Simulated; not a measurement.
# Timings for Al4N4: PBE, CCSD(T) and more

Al4N4 has 8 atoms, and is taken here with a charge of −1 and with spin multiplicity 2. A run at the CCSD(T)/def2-SVPD level (176 basis functions) took 2.6 min, on 4 threads of an Arm Neoverse V2, building on an earlier run. Every run below took under five minutes.

Neighbour distances: Al–Al 2.67 Å, Al–N 1.77 to 1.94 Å. Single points, run with an electronic-structure code. Settings: unrestricted; no search from other starts; started from an earlier run. Each one ran with 4 threads of an Arm Neoverse V2.

| Method | Basis | Energy (hartree) | Correlation energy (hartree) | Wall time | Notes |
| --- | --- | --- | --- | --- | --- |
| BLYP-D4 | def2-TZVPD (320 functions) | −1188.95978 | – | 12 s |  |
| PBE-D4 | def2-TZVPD (320 functions) | −1188.18813 | – | 11 s | also forces |
| r²SCAN-D4 | def2-TZVPD (320 functions) | −1188.73547 | – | 26 s |  |
| PBE0-D4 | def2-TZVPD (320 functions) | −1188.23753 | – | 39 s |  |
| PBE-QIDH | def2-TZVPD (320 functions) | −1187.83579 | – | 39 s | 24 frozen orbitals |
| CCSD(T) | def2-SVPD (176 functions) | −1186.03214 | −1.03832 | 2.6 min | 24 frozen orbitals |

No ratio to PBE-D4/def2-TZVPD is drawn for the higher levels, since the runs differ in settings. ⟨S²⟩ of the unrestricted determinant reaches 1.22, against 0.75 for a pure spin state. The T1 diagnostic reaches 0.052, so coupled cluster is less dependable here than usual.

The CCSD(T)/def2-SVPD run was launched with `dft run in.yaml --threads 4 --pin off --events-out ev --progress --plain --max-ram 4787MiB`.

Times are wall-clock times, each measured once on a host shared with other jobs, which makes it rough. The program was a development build of December 2026, and later builds may differ in speed. Results belong to these settings; their convergence is not shown here.
